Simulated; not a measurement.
# ZnSiHOF: results and run times by method

ZnSiHOF (SMILES O=[Si+][ZnH-][F]) has 5 atoms, and is taken here as neutral and with spin multiplicity 1. A run at the r²SCAN-D4/def2-SVP level (82 basis functions) needed 4.5 s, on 1 thread of an Arm Neoverse N1.

Neighbour distances: Zn–Si 2.47 Å, Zn–F 1.72 Å, Si–O 1.50 Å, Zn–H 1.46 Å. Single points, run with an electronic-structure code. Hardware for each run: 1 thread of an Arm Neoverse N1.
- r²SCAN-D4 (def2-SVP, 82 functions; no search from other starts): 4.5 s; energy −2243.94332 hartree
- HF (STO-3G, 38 functions): 1.7 s; energy −2215.19725 hartree

No cost ratio is given, since the runs differ in settings.

The r²SCAN-D4/def2-SVP run was launched with `dft run input.yaml --threads 1 --pin off --max-ram 2610MiB --events-out events.jsonl --progress --plain --runs-dir runs`.

Each time is the wall time of a single run on a host shared with other jobs, which makes it rough. The times of the program are those of a development build of December 2026. Unless noted, its times include a search for a lower state from other starts. Results belong to these settings; their convergence is not shown here.
